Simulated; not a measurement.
# WF5 at 2 levels of theory: results, times and hardware

The system is a crystal of composition WF5. A run at the r²SCAN level (12 atoms, 4×4×4 k mesh) needed 42 s, on 1 thread of an Arm Neoverse V1.

Cell: 12 atoms, space group C2/c, edges of 5.181, 5.181 and 7.873 Å, angles of 110.9°, 110.9° and 70.9°, 14.97 Å³ per atom. Single points with forces and stress, computed with an electronic-structure code. Settings: a 4×4×4 k mesh; no spin polarisation.

| Method | Basis | Gap (eV) | Pressure (GPa) | Largest force (eV/Å) | Wall time | Hardware |
| --- | --- | --- | --- | --- | --- | --- |
| PBE | PAW, 420 eV | none | 1.6 | 0.337 | 9.0 s | 1 thread, Intel Xeon 6975P-C (Granite Rapids) |
| r²SCAN | PAW, 500 eV | none | −2.7 | 0.608 | 42 s | 1 thread, Arm Neoverse V1 |

No cost ratio is given, since the runs differ in hardware and settings.

The starting cell is the same as above. Relaxation of cell and atoms, computed with an electronic-structure code. Further output: populations. Settings: plane waves to 500 eV with PAW; a 4×4×4 k mesh; spin-polarised. r²SCAN took 24 min on 1 thread of an Arm Neoverse V1. Result: relaxed volume 14.12 Å³/atom, gap 0.42 eV, net moment 2.00 μB.

The r²SCAN (single point) run was launched with `dft run input.yaml --threads 1 --pin off --max-ram 3072MiB --backend cpu --events-out ev --progress --plain --runs-dir out`.

Times are wall-clock times, each measured once on a host shared with other jobs, which makes it rough. The times of the program are those of a development build of December 2026. Gaps are read on the k mesh, which can miss the band edges. Some runs may not have reached the lowest state. Results belong to these settings; their convergence is not shown here.
